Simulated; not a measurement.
# How long does HSE06 take for Si24H8?

The system is a slab of composition Si24H8. A run at the HSE06 level (32 atoms, 3×3×1 k mesh) took 7.4 min, on 8 threads of an Arm Neoverse N1. Every run below took under ten minutes.

Cell: 32 atoms, edges of 7.681, 7.681 and 22.809 Å, angles of 90°. Single points with forces, computed with an electronic-structure code. Settings: a 3×3×1 k mesh; no spin polarisation. Hardware for each run: 8 threads of an Arm Neoverse N1.

| Method | Basis | Gap (eV) | Largest force (eV/Å) | Wall time |
| --- | --- | --- | --- | --- |
| LDA | PAW, 420 eV | 0.28 | 0.462 | 10 s |
| PBE-D3(BJ) | PAW, 420 eV | 0.33 | 0.308 | 16 s |
| r²SCAN | PAW, 500 eV | 0.47 | 0.333 | 40 s |
| HSE06 | PAW, 420 eV | 0.83 | 0.338 | 7.4 min |

With matching settings and hardware, HSE06 took about 28 times as long as PBE-D3(BJ). No ratio to PBE-D3(BJ) is drawn for r²SCAN, since the runs differ in settings. From PBE-D3(BJ) to HSE06 the gap goes from 0.33 to 0.83 eV.

The HSE06 run was launched with `dft run input.yaml --threads 8 --pin off --max-ram 12288MiB --backend cpu --events-out ev --progress --plain --runs-dir out`.

Times are wall-clock times, each measured once on a shared host, where other jobs can slow it. The program was a development build of December 2026, and later builds may differ in speed. Gaps lie between the cell's highest filled and lowest empty level on the k mesh. Results belong to these settings; their convergence is not shown here.
